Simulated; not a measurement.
# BSiHOF at 6 levels of theory: results, times and hardware

BSiHOF has 5 atoms, and is taken here with a charge of −1 and with spin multiplicity 1. A run at the CCSD(T)/def2-TZVPPD level (182 basis functions) took 49 s, on 2 threads of an Arm Neoverse V1. Every run below took under a minute.

Neighbour distances: Si–F 1.66 Å, Si–O 1.63 Å, B–O 1.35 Å, B–H 1.24 Å. Single points, computed with an electronic-structure code. Settings: def2-TZVPPD (182 functions). Hardware for each run: 2 threads of an Arm Neoverse V1.

| Method | Energy (hartree) | Correlation energy (hartree) | HOMO–LUMO gap (eV) | Wall time | Notes |
| --- | --- | --- | --- | --- | --- |
| PBE-D4 | −489.81666 | – | – | 2.4 s |  |
| r²SCAN-D4 | −490.04727 | – | – | 4.9 s |  |
| B3LYP-D4 | −490.20490 | – | – | 3.0 s |  |
| PBE0-D4 | −489.83090 | – | 2.05 | 2.4 s |  |
| ωB97M-V | −490.09287 | – | – | 10 s |  |
| CCSD(T) | −489.37450 | −0.75226 | – | 49 s | 8 frozen orbitals |

On like hardware and at like settings, r²SCAN-D4 took about 2.0 times as long as PBE-D4, ωB97M-V about 4.2 times and CCSD(T) about 20 times. The highest filled level lies above zero in at least one run, where the extra charge is then held only by the finite basis.

The CCSD(T) run was launched with `dft run in.yaml --threads 2 --pin off --events-out ev --progress --plain --max-ram 4352MiB`.

Each time is the wall time of a single run on a host shared with other jobs, which makes it rough. The program was a development build of December 2026, and later builds may differ in speed. Unless noted, its times include a search for a lower state from other starts. The results hold for the settings shown, and need not be converged.
